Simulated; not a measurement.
# Fe2C: results and run times by method

The system is a crystal of composition Fe2C. A relaxation of the atoms at the r²SCAN level (6 atoms, 8×8×12 k mesh) needed 88 s, on 2 threads of an AMD EPYC 9R45 (Zen 5).

Starting cell: 6 atoms, space group Pnnm, edges of 4.271, 4.722 and 2.835 Å, angles of 90°, 9.53 Å³ per atom. Relaxations of the atoms, run with an electronic-structure code. Further output: populations. Settings: an 8×8×12 k mesh; spin-polarised.

| Method | Basis | Gap (eV) | Net moment (μB) | Wall time | Hardware |
| --- | --- | --- | --- | --- | --- |
| PBE | PAW, 420 eV | none | 6.50 | 94 s | 2 threads, Arm Neoverse V2 |
| PBEsol | PAW, 420 eV | none | 6.43 | 3.8 min | 2 threads, Intel Xeon at 2.5 GHz (Skylake/Cascade Lake) |
| r²SCAN | PAW, 500 eV | none | 7.67 | 88 s | 2 threads, AMD EPYC 9R45 (Zen 5) |

No ratio to PBE is drawn for r²SCAN, since the runs differ in hardware and settings.

The r²SCAN run was launched with `dft run input.yaml --threads 2 --pin off --max-ram 5120MiB --backend cpu --events-out ev --progress --plain --runs-dir out`.

Each time is the wall time of a single run on a shared host, where other jobs can slow it. The times of the program are those of a development build of December 2026. With spin, its times can include a search for a lower state. Some runs may not have reached the lowest state. The results hold for the settings shown, and need not be converged.
